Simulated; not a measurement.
# Mg2H6O5: results and run times by method

Mg2H6O5 has 13 atoms, and is taken here with a charge of −1 and with spin multiplicity 2. A run at the PBE0-D4/def2-TZVPD level (324 basis functions) took 30 s, on 4 threads of an Arm Neoverse V1.

Neighbour distances: Mg–Mg 2.55 Å, Mg–O 1.81 to 2.11 Å, Mg–H 2.07 Å, O–H 0.96 to 1.04 Å. Single points, run with an electronic-structure code. Settings: def2-TZVPD (324 functions); unrestricted; no search from other starts. Each run used 4 threads of an Arm Neoverse V1.
- BLYP-D4 (started from an earlier run): 12 s; energy −780.33330 hartree
- PBE-D4 (started from an earlier run): 12 s; energy −779.72318 hartree
- PBE0-D4: 30 s; energy −779.75048 hartree

No ratio to PBE-D4 is drawn for PBE0-D4, since the runs differ in settings. The highest filled level lies above zero in at least one run, where the extra charge is then held only by the finite basis.

The PBE0-D4 run was launched with `dft run in.yaml --threads 4 --pin off --events-out ev --progress --plain --max-ram 4787MiB`.

Times are wall-clock times, each measured once on a shared host, where other jobs can slow it. The times of the program are those of a development build of December 2026. Results belong to these settings; their convergence is not shown here.
